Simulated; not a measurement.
# Timings for CH7BGeSi: HF and r²SCAN

CH7BGeSi has 11 atoms, and is taken here as neutral and with spin multiplicity 1. A run at the r²SCAN-D4/def2-SVP level (113 basis functions) took 1.2 s, on 2 threads of an Intel Xeon 6975P-C (Granite Rapids). Every run below took under ten seconds.

Neighbour distances include: Ge–C 2.08 Å, B–Si 1.96 Å, B–C 1.53 Å, Ge–H 1.65 Å. Single points, run with an electronic-structure code. Hardware for each run: 2 threads of an Intel Xeon 6975P-C (Granite Rapids).

| Method | Basis | Energy (hartree) | HOMO–LUMO gap (eV) | Wall time | Notes |
| --- | --- | --- | --- | --- | --- |
| r²SCAN-D4 | def2-SVP (113 functions) | −2433.10409 | 2.43 | 1.2 s | no search from other starts |
| HF | STO-3G (44 functions) | −2403.13125 | – | 0.22 s |  |

No ratio is drawn from the two times, since the runs differ in settings.

The r²SCAN-D4/def2-SVP run was launched with `dft run input.yaml --threads 2 --pin off --max-ram 4350MiB --events-out events.jsonl --progress --plain --runs-dir runs`.

Times are wall-clock times, each measured once on a host shared with other jobs, which makes it rough. The program was a development build of December 2026, and later builds may differ in speed. Unless noted, its times include a search for a lower state from other starts. Results belong to these settings; their convergence is not shown here.
